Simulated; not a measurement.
# What LDA and r²SCAN cost for Ti16PN14

The system is a supercell of composition Ti16PN14. A run at the r²SCAN level (31 atoms, 3×3×3 k mesh) needed 8.4 s, on 8 threads of an AMD EPYC 9R45 (Zen 5). Every run below took under ten seconds.

Cell: 31 atoms, edges of 7.355 Å, angles of 109.5°, 9.88 Å³ per atom. Single points with forces, computed with an electronic-structure code. Settings: a 3×3×3 k mesh; no spin polarisation. Each one ran with 8 threads of an AMD EPYC 9R45 (Zen 5).
- LDA (plane waves to 420 eV with PAW (an earlier set)): 3.9 s; no gap, largest force 0.349 eV/Å
- PBEsol (plane waves to 420 eV with PAW (an earlier set)): 3.9 s; no gap, largest force 0.183 eV/Å
- r²SCAN (plane waves to 500 eV with PAW (an earlier set)): 8.4 s; no gap, largest force 0.074 eV/Å

No ratio to LDA is drawn for r²SCAN, since the runs differ in settings.

The r²SCAN run was launched with `dft run input.yaml --threads 8 --pin off --max-ram 18841MiB --backend cpu --events-out ev --progress --plain --runs-dir out`.

Times are wall-clock times, each measured once on a shared host, where other jobs can slow it. The times of the program are those of a development build of December 2026. The results hold for the settings shown, and need not be converged.
